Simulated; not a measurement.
# InGaN2: results and run times by method

The system is a crystal of composition InGaN2. A run at the HSE06 level (8 atoms, 4×4×4 k mesh) took 69 s, on 4 threads of an Intel Xeon 6975P-C (Granite Rapids).

Cell: 8 atoms, space group Pmc2_1, edges of 3.344, 5.855 and 5.452 Å, angles of 90°, 13.34 Å³ per atom. Single points with forces, stress and bands on a path, computed with an electronic-structure code. Settings: no spin polarisation. Each run used 4 threads of an Intel Xeon 6975P-C (Granite Rapids).

| Method | Basis | k mesh | Gap (eV) | Pressure (GPa) | Largest force (eV/Å) | Wall time | Notes |
| --- | --- | --- | --- | --- | --- | --- | --- |
| PBE | PAW, 420 eV | 8×4×6 | 0.53 | 4.9 | 0.053 | 6.0 s |  |
| r²SCAN | PAW, 500 eV | 8×4×6 | 0.85 | 0.0 | 0.004 | 8.2 s |  |
| HSE06 | PAW, 420 eV | 4×4×4 | 1.61 | −0.8 | 0.158 | 69 s | also fields on a grid |
| PBE0 | PAW, 420 eV | 4×4×4 | 2.27 | −1.0 | 0.159 | 73 s | also fields on a grid |

No ratio to PBE is drawn for r²SCAN, HSE06 or PBE0, since the runs differ in settings.

Starting cell: 8 atoms, space group Pmc2_1, edges of 3.380, 5.913 and 5.513 Å, angles of 90°, 13.77 Å³ per atom. Relaxation of cell and atoms, computed with an electronic-structure code. Settings: plane waves to 500 eV with PAW; an 8×4×4 k mesh; no spin polarisation. r²SCAN took 25 s on 4 threads of an Intel Xeon 6975P-C (Granite Rapids). Result: relaxed volume 13.34 Å³/atom, gap 0.85 eV.

The HSE06 run was launched with `dft run input.yaml --threads 4 --pin off --max-ram 6451MiB --backend cpu --events-out ev --progress --plain --runs-dir out`.

Times are wall-clock times, each measured once on a shared host, where other jobs can slow it. The program was a development build of December 2026, and later builds may differ in speed. Gaps are read on the k mesh, which can miss the band edges. The results hold for the settings shown, and need not be converged.
